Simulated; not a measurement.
# Timings for Sn3Cl8: PBE, PBE0 and more

Sn3Cl8 has 11 atoms, and is taken here as neutral and with spin multiplicity 3, which need not be its ground state. A run at the PBE0-D4/def2-SVP level (222 basis functions) needed 23 s, on 4 threads of an Arm Neoverse V2.

Neighbour distances: Sn–Sn 2.82 to 2.83 Å, Sn–Cl 2.34 to 2.35 Å. Single points, run with an electronic-structure code. Settings: def2-SVP (222 functions); unrestricted; no search from other starts; core potential. Hardware for each run: 4 threads of an Arm Neoverse V2.

| Method | Energy (hartree) | Wall time | Notes |
| --- | --- | --- | --- |
| PBE-D4 | −4322.17937 | 11 s | started from an earlier run |
| r²SCAN-D4 | −4323.68980 | 31 s | started from an earlier run |
| PBE0-D4 | −4322.48503 | 23 s |  |

No ratio to PBE-D4 is drawn for r²SCAN-D4 or PBE0-D4, because of different settings or a start from an earlier run.

The PBE0-D4 run was launched with `dft run in.yaml --threads 4 --pin off --events-out ev --progress --plain --max-ram 6963MiB`.

Each time is the wall time of a single run on a shared host, where other jobs can slow it. The program was a development build of December 2026, and later builds may differ in speed. The results hold for the settings shown, and need not be converged.
